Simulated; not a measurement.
# C5H13Ga: results and run times by method

C5H13Ga has 19 atoms, and is taken here as neutral and with spin multiplicity 1. A run at the RPA@PBE/def2-TZVP level (281 basis functions) finished in 10 s, on 4 threads of an Arm Neoverse V2, building on an earlier run.

Neighbour distances: Ga–C 1.98 to 1.99 Å, C–C 1.53 Å, C–H 1.10 Å. Single points, run with an electronic-structure code. Settings: def2-TZVP (281 functions); no search from other starts; started from an earlier run. Each one ran with 4 threads of an Arm Neoverse V2.

| Method | Energy (hartree) | Correlation energy (hartree) | HOMO–LUMO gap (eV) | Dipole (D) | Wall time | Notes |
| --- | --- | --- | --- | --- | --- | --- |
| PBE-D4 | −2122.70777 | – | 4.14 | 0.10 | 4.5 s | also forces |
| B97M-V | −2122.90884 | – | 4.48 | – | 17 s |  |
| r²SCAN-D4 | −2123.14196 | – | 4.62 | – | 8.0 s |  |
| HF | −2120.21656 | – | 11.81 | – | 4.0 s |  |
| CAM-B3LYP-D4 | −2123.28637 | – | 8.34 | – | 7.0 s |  |
| PBE0-D4 | −2122.78740 | – | 6.14 | – | 6.5 s |  |
| MP2 | −2121.30845 | −1.09186 | – | – | 6.5 s | 14 frozen orbitals |
| RPA@PBE | −2121.95566 | −1.81166 | – | – | 10 s | 14 frozen orbitals |

No ratio to PBE-D4 is drawn for the higher levels, since the runs differ in settings.

The RPA@PBE run was launched with `dft run in.yaml --threads 4 --pin off --events-out ev --progress --plain --max-ram 4787MiB`.

Times are wall-clock times, each measured once on a shared host, where other jobs can slow it. The times of the program are those of a development build of December 2026. The results hold for the settings shown, and need not be converged.
